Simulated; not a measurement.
# The cost of calculations on Se2S3

Se2S3 has 5 atoms, and is taken here with a charge of −1 and with spin multiplicity 2. A run at the RPA@PBE/def2-TZVPD level (252 basis functions) needed 12 s, on 4 threads of an Arm Neoverse V2, building on an earlier run. Every run below took under a minute.

Neighbour distances: Se–S 2.14 to 2.31 Å, S–S 2.13 Å. Single points, run with an electronic-structure code. Settings: def2-TZVPD (252 functions); unrestricted; no search from other starts; started from an earlier run. Each run used 4 threads of an Arm Neoverse V2.

| Method | Energy (hartree) | Correlation energy (hartree) | Wall time | Notes |
| --- | --- | --- | --- | --- |
| PBE-D4 | −5996.65300 | – | 7.0 s | also forces |
| revPBE-D4 | −5997.27345 | – | 7.0 s |  |
| B97M-V | −5996.65918 | – | 26 s |  |
| r²SCAN-D4 | −5997.75321 | – | 18 s |  |
| PBE0-D4 | −5996.86811 | – | 25 s |  |
| ωB97X-V | −5997.18384 | – | 49 s |  |
| MP2 | −5993.42859 | −1.04645 | 16 s | 33 frozen orbitals |
| RPA@PBE | −5993.95987 | −1.68822 | 12 s | 33 frozen orbitals |

No ratio to PBE-D4 is drawn for the higher levels, since the runs differ in settings.

The RPA@PBE run was launched with `dft run in.yaml --threads 4 --pin off --events-out ev --progress --plain --max-ram 4787MiB`.

Each time is the wall time of a single run on a host shared with other jobs, which makes it rough. The program was a development build of December 2026, and later builds may differ in speed. Results belong to these settings; their convergence is not shown here.
